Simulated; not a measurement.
Timings for BSiH4O: PBE, CCSD(T) and more

BSiH4O has 7 atoms, and is taken here with a charge of −1 and with spin multiplicity 1. A run at the CCSD(T)/def2-TZVPPD level (193 basis functions) took 42 s, on 2 threads of an Arm Neoverse V2. Every run below took under a minute.

Neighbour distances include: Si–O 1.66 Å, B–Si 2.38 Å, B–O 1.41 Å, Si–H 1.49 to 1.53 Å. Single points, run with an electronic-structure code. Settings: def2-TZVPPD (193 functions). Each run used 2 threads of an Arm Neoverse V2.

Method     Energy (hartree)  Correlation energy (hartree)  HOMO–LUMO gap (eV)  Wall time  Notes
PBE-D4     −391.74010        –                             –                   2.2 s
r²SCAN-D4  −391.93144        –                             –                   4.5 s
B3LYP-D4   −392.05609        –                             –                   3.1 s
PBE0-D4    −391.77281        –                             2.85                2.6 s
ωB97M-V    −391.95157        –                             –                   10 s
CCSD(T)    −391.37158        −0.54090                      –                   42 s       7 frozen orbitals

With matching settings and hardware, r²SCAN-D4 took about 2.1 times as long as PBE-D4, ωB97M-V about 4.6 times and CCSD(T) about 19 times. The highest filled level lies above zero in at least one run, where the extra charge is then held only by the finite basis.

The CCSD(T) run was launched with:
    dft run in.yaml --threads 2 --pin off --events-out ev --progress --plain --max-ram 4352MiB

Each time is the wall time of a single run on a host shared with other jobs, which makes it rough. The times of the program are those of a development build of December 2026. Unless noted, its times include a search for a lower state from other starts. The results hold for the settings shown, and need not be converged.
